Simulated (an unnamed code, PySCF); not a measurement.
# What r²SCAN cost for C4H3BrO

C4H3BrO (SMILES C#CCC(=O)Br) has 9 atoms, and is taken here as neutral and with spin multiplicity 1.

Neighbour distances: C–Br 1.99 Å, C–O 1.18 Å, C–C 1.20 to 1.49 Å, C–H 1.05 to 1.10 Å. Single points, computed with the unnamed code. Hardware for each run: 2 threads of an Intel Xeon Platinum 8259CL (Cascade Lake).
- r²SCAN-D4 (def2-SVP, 117 functions; no search from other starts): 2.0 s; energy −2802.91795 hartree
- HF (STO-3G, 46 functions): 0.40 s; energy −2769.76359 hartree

No ratio is drawn from the two times, since the runs differ in settings.

Another geometry was used too. Neighbour distances: C–Br 1.97 Å, C–O 1.18 Å, C–C 1.20 to 1.50 Å, C–H 1.05 to 1.09 Å. NMR calculation with field gradients, run with PySCF 2.14.0 (with in-house routines). Settings: pcSseg-1 (141 functions); density fitting; PBE0. Result: mean C shielding 89.2 ppm, mean H shielding 28.61 ppm, HOMO–LUMO gap 6.67 eV.

The r²SCAN-D4/def2-SVP run was launched with `dft run input.yaml --threads 2 --pin off --max-ram 4350MiB --events-out events.jsonl --progress --plain --runs-dir runs`.

Each time is the wall time of a single run on a host shared with other jobs, which makes it rough. The unnamed code was a development build of December 2026, and later builds may differ in speed. Unless noted, its times include a search for a lower state from other starts. Results belong to these settings; their convergence is not shown here.
